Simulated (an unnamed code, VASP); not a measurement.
# The cost of calculations on Pb

The system is a crystal of composition Pb. A run at the B3LYP level (2 atoms, 4×4×4 k mesh) took 23 s in the unnamed code, on one NVIDIA H100 GPU and 2 threads of an AMD EPYC 7R13 (Zen 3).

Cell: 2 atoms, space group Fd-3m, edges of 4.863 Å, angles of 60°, 40.67 Å³ per atom. Single points with forces and stress, computed with the unnamed code. Settings: no spin polarisation.

| Method | Basis | k mesh | Gap (eV) | Pressure (GPa) | Wall time | Hardware | Notes |
| --- | --- | --- | --- | --- | --- | --- | --- |
| PBE | PAW, 420 eV | 7×7×7 | none | 2.4 | 0.70 s | 2 threads, Intel Xeon 6975P-C (Granite Rapids) |  |
| r²SCAN | PAW, 500 eV | 7×7×7 | none | 1.1 | 17 s | 2 threads, Intel Xeon at 2.5 GHz (Skylake/Cascade Lake) | also bands on a path, fields on a grid and band characters |
| HF | PAW, 420 eV | 4×4×4 | none | 1.2 | 45 s | 1 × NVIDIA H100 + 2 threads, AMD EPYC 7R13 (Zen 3) | also fields on a grid |
| B3LYP | PAW, 420 eV | 4×4×4 | none | 3.3 | 23 s | 1 × NVIDIA H100 + 2 threads, AMD EPYC 7R13 (Zen 3) |  |
| HSE06 | PAW, 420 eV | 4×4×4 | none | 1.6 | 10 s | 1 × NVIDIA H100 + 2 threads, AMD EPYC 7R13 (Zen 3) |  |
| PBE0 | PAW, 420 eV | 4×4×4 | none | 1.2 | 17 s | 1 × NVIDIA H100 + 2 threads, AMD EPYC 7R13 (Zen 3) |  |

No ratio to PBE is drawn for the higher levels, since the runs differ in hardware and settings.

The starting cell is the same as above. Relaxations of cell and atoms, run with VASP 6.6.1. Settings: plane waves to 600 eV with PAW (Pb_d); no spin polarisation.

| Method | k mesh | Relaxed volume (Å³/atom) | Gap (eV) | Hardware |
| --- | --- | --- | --- | --- |
| PBE-D4 | 7×7×7 | 42.06 | none | 1 MPI rank, Intel Xeon Platinum 8259CL (Cascade Lake) |
| r²SCAN | 6×6×6 | 42.16 | none | 1 MPI rank, Intel Xeon 6975P-C (Granite Rapids) |
| HF | 4×4×4 | 42.25 | none | 1 MPI rank, AMD EPYC 9R45 (Zen 5) |

The starting cell is the same as at the start above. Relaxations of cell and atoms, run with the unnamed code. Settings: plane waves to 420 eV with PAW; no spin polarisation.

| Method | k mesh | Relaxed volume (Å³/atom) | Gap (eV) | Wall time | Hardware | Notes |
| --- | --- | --- | --- | --- | --- | --- |
| PBE | 7×7×7 | 44.04 | none | 9.7 s | 2 threads, Intel Xeon at 2.5 GHz (Skylake/Cascade Lake) | also fields on a grid |
| HSE06 | 4×4×4 | 42.94 | none | 46 s | 1 × NVIDIA H100 + 2 threads, AMD EPYC 7R13 (Zen 3) |  |

No ratio is drawn from the two times, since the runs differ in hardware and settings.

The r²SCAN (VASP) run was launched with `mpirun -np 1 vasp_std > vasp.out`.

Times are wall-clock times, each measured once on a host shared with other jobs, which makes it rough. Other jobs may have used the GPU too. The times of the unnamed code are those of a development build of December 2026. Results belong to these settings; their convergence is not shown here.
